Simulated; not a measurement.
# The cost of calculations on InBNH3

InBNH3 (SMILES B=[N][InH2]) has 6 atoms, and is taken here as neutral and with spin multiplicity 1. A run at the CCSD(T)/def2-TZVPP level (154 basis functions) needed 31 s, on 2 threads of an Arm Neoverse V1. Every run below took under a minute.

Neighbour distances: In–N 2.02 Å, B–N 1.25 Å, In–H 1.71 Å, B–H 1.17 Å. Single points, run with an electronic-structure code. Settings: def2-TZVPP (154 functions); core potential. Each one ran with 2 threads of an Arm Neoverse V1.
- PBE-D4: 1.6 s; energy −271.45163 hartree
- r²SCAN-D4: 3.1 s; energy −271.58161 hartree
- B3LYP-D4: 2.4 s; energy −271.64484 hartree
- PBE0-D4: 2.1 s; energy −271.45690 hartree, HOMO–LUMO gap 5.97 eV
- ωB97M-V: 7.5 s; energy −271.47473 hartree
- CCSD(T) (6 frozen orbitals): 31 s; energy −270.73821 hartree, correlation energy −0.62034 hartree

With matching settings and hardware, r²SCAN-D4 took about 2.0 times as long as PBE-D4, ωB97M-V about 4.8 times and CCSD(T) about 20 times.

The CCSD(T) run was launched with `dft run in.yaml --threads 2 --pin off --events-out ev --progress --plain --max-ram 4352MiB`.

Each time is the wall time of a single run on a host shared with other jobs, which makes it rough. The times of the program are those of a development build of December 2026. Unless noted, its times include a search for a lower state from other starts. The results hold for the settings shown, and need not be converged.
